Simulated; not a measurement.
# Timings for In2SbAs: PBE, HSE06 and more

The system is a crystal of composition In2SbAs. A run at the HSE06 level (8 atoms, 4×4×4 k mesh) needed 6.5 min, on 4 threads of an Arm Neoverse V2. Every run below took under ten minutes.

Cell: 8 atoms, space group I-42d, edges of 7.744 Å, angles of 131.7°, 131.7° and 70.7°, 31.71 Å³ per atom. Single points with forces, stress and bands on a path, run with an electronic-structure code. Settings: no spin polarisation. Each run used 4 threads of an Arm Neoverse V2.

| Method | Basis | k mesh | Gap (eV) | Pressure (GPa) | Largest force (eV/Å) | Wall time | Notes |
| --- | --- | --- | --- | --- | --- | --- | --- |
| PBE | PAW, 420 eV | 6×6×6 | 0.04 | 1.7 | 0.006 | 33 s | also fields on a grid |
| r²SCAN | PAW, 500 eV | 6×6×6 | none | 0.0 | 0.000 | 31 s |  |
| HSE06 | PAW, 420 eV | 4×4×4 | 0.23 | −0.2 | 0.029 | 6.5 min | also fields on a grid |

No ratio to PBE is drawn for r²SCAN or HSE06, since the runs differ in settings.

Starting cell: 8 atoms, space group I-42d, edges of 7.839 Å, angles of 131.7°, 131.7° and 70.7°, 32.90 Å³ per atom. Relaxation of cell and atoms, computed with an electronic-structure code. Settings: plane waves to 500 eV with PAW; a 6×6×6 k mesh; no spin polarisation. r²SCAN took 1.8 min on 4 threads of an Arm Neoverse V2. Result: relaxed volume 31.71 Å³/atom, no gap.

The HSE06 run was launched with `dft run input.yaml --threads 4 --pin off --max-ram 6451MiB --backend cpu --events-out ev --progress --plain --runs-dir out`.

Each time is the wall time of a single run on a host shared with other jobs, which makes it rough. The times of the program are those of a development build of December 2026. Gaps are read on the k mesh, which can miss the band edges. Results belong to these settings; their convergence is not shown here.
